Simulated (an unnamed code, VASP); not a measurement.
# Ba6Zr8Sb2O24: results and run times by method

The system is a supercell of composition Ba6Zr8Sb2O24. A run at the HSE06 level (40 atoms, 1×1×1 shifted k mesh) took 14 s in the unnamed code, on one NVIDIA GB300 GPU and 8 threads of an Arm Neoverse V2.

Cell: 40 atoms, edges of 8.362 Å, angles of 90°, 14.62 Å³ per atom. Single points with forces, populations and analysis of states, run with the unnamed code. Settings: a 1×1×1 shifted k mesh; no spin polarisation; symmetry off. Each run used one NVIDIA GB300 GPU and 8 threads of an Arm Neoverse V2.

| Method | Basis | Gap (eV) | Largest force (eV/Å) | Wall time |
| --- | --- | --- | --- | --- |
| r²SCAN | PAW, 500 eV | 2.34 | 0.188 | 3.7 s |
| HSE06 | PAW, 420 eV | 3.06 | 0.402 | 14 s |

No cost ratio is given, since the runs differ in settings.

Cell: 40 atoms, edges of 8.362 Å, angles of 90°, 14.62 Å³ per atom. Its atoms' positions may differ from those above. Single point with forces and stress, run with VASP 6.6.1. Settings: plane waves to 520 eV with PAW (Ba_sv, O, Sb, Zr_sv); a 1×1×1 shifted k mesh; no spin polarisation; symmetry off. PBEsol result: gap 0.95 eV, pressure 0.7 GPa, largest force 0.152 eV/Å.

The HSE06 run was launched with `dft run in.yaml --threads 8 --pin off --max-ram 118750MiB --runs-dir r --events-out ev --progress --plain --backend cuda --devices 0,`.

Times are wall-clock times, each measured once on a host shared with other jobs, which makes it rough. Other jobs may have used the GPU too. The times of the unnamed code are those of a development build of December 2026. Gaps lie between the cell's highest filled and lowest empty level on the k mesh. The 1×1×1 mesh is coarse, and a denser one would cost more. The results hold for the settings shown, and need not be converged.
